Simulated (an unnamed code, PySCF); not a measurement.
# How long does CCSD(T) take for C6H7FOS?

C6H7FOS (SMILES CSC1=CC(F)CC1=O) has 16 atoms, and is taken here as neutral and with spin multiplicity 1. A run at the CCSD(T)/def2-SVP level (165 basis functions) took 79 s in the unnamed code, on 4 threads of an Arm Neoverse V2.

Neighbour distances include: C–S 1.76 to 1.83 Å, C–F 1.39 Å, C–O 1.21 Å, C–C 1.35 to 1.53 Å. Single points, run with the unnamed code. Each one ran with 4 threads of an Arm Neoverse V2.

| Method | Basis | Energy (hartree) | Correlation energy (hartree) | Wall time | Notes |
| --- | --- | --- | --- | --- | --- |
| MP2 | def2-TZVPP (388 functions) | −804.88221 | −1.61502 | 16 s | 13 frozen orbitals |
| CCSD(T) | def2-SVP (165 functions) | −804.05264 | −1.39903 | 79 s | 13 frozen orbitals |

No cost ratio is given, since the runs differ in settings.

Another geometry was used too. Neighbour distances include: C–S 1.74 to 1.81 Å, C–F 1.38 Å, C–O 1.20 Å, C–C 1.35 to 1.53 Å. NMR calculation, computed with PySCF 2.14.0 (with in-house routines). Settings: pcSseg-1 (195 functions); density fitting; continuum solvent, water; WP04. Result: mean C shielding 60.5 ppm, mean H shielding 27.99 ppm, HOMO–LUMO gap 3.81 eV.

Another geometry was used too. Neighbour distances include: C–S 1.75 to 1.82 Å, C–F 1.38 Å, C–O 1.20 Å, C–C 1.35 to 1.53 Å. Single point, computed with the unnamed code. Settings: def2-SVP (165 functions); no search from other starts. r²SCAN-D4 took 2.6 s on 4 threads of an Arm Neoverse V2. Result: energy −805.41891 hartree.

The CCSD(T)/def2-SVP run was launched with `dft run input.yaml --threads 4 --pin off --max-ram 7830MiB --events-out events.jsonl --progress --plain --runs-dir runs`.

Each time is the wall time of a single run on a shared host, where other jobs can slow it. The times of the unnamed code are those of a development build of December 2026. Unless noted, its times include a search for a lower state from other starts. The results hold for the settings shown, and need not be converged.
